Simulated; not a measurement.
C3H8S2Si2: results and run times by method

C3H8S2Si2 (SMILES C=C1S[SiH2]S[SiH]1C) has 15 atoms, and is taken here as neutral and with spin multiplicity 1. A run at the CCSD(T)/def2-SVP level (154 basis functions) took 27 s, on 4 threads of an Arm Neoverse V1.

Neighbour distances include: Si–S 2.16 to 2.18 Å, C–S 1.80 Å, Si–C 1.88 to 1.89 Å, C–C 1.34 Å. Single points, run with an electronic-structure code. Each run used 4 threads of an Arm Neoverse V1.

Method   Basis                       Energy (hartree)  Correlation energy (hartree)  Wall time  Notes
MP2      def2-TZVPP (373 functions)  −1492.44466       −1.08123                      15 s       23 frozen orbitals
CCSD(T)  def2-SVP (154 functions)    −1491.71595       −0.96715                      27 s       23 frozen orbitals

No cost ratio is given, since the runs differ in settings.

Another geometry was used too. Neighbour distances include: Si–S 2.13 to 2.17 Å, C–S 1.78 Å, Si–C 1.89 to 1.90 Å, C–C 1.33 Å. Single point, computed with an electronic-structure code. Settings: def2-SVP (154 functions); no search from other starts. r²SCAN-D4 took 2.4 s on 4 threads of an Arm Neoverse V1. Result: energy −1493.88816 hartree.

The CCSD(T)/def2-SVP run was launched with:
    dft run input.yaml --threads 4 --pin off --max-ram 7830MiB --events-out events.jsonl --progress --plain --runs-dir runs

Times are wall-clock times, each measured once on a host shared with other jobs, which makes it rough. The program was a development build of December 2026, and later builds may differ in speed. Unless noted, its times include a search for a lower state from other starts. The results hold for the settings shown, and need not be converged.
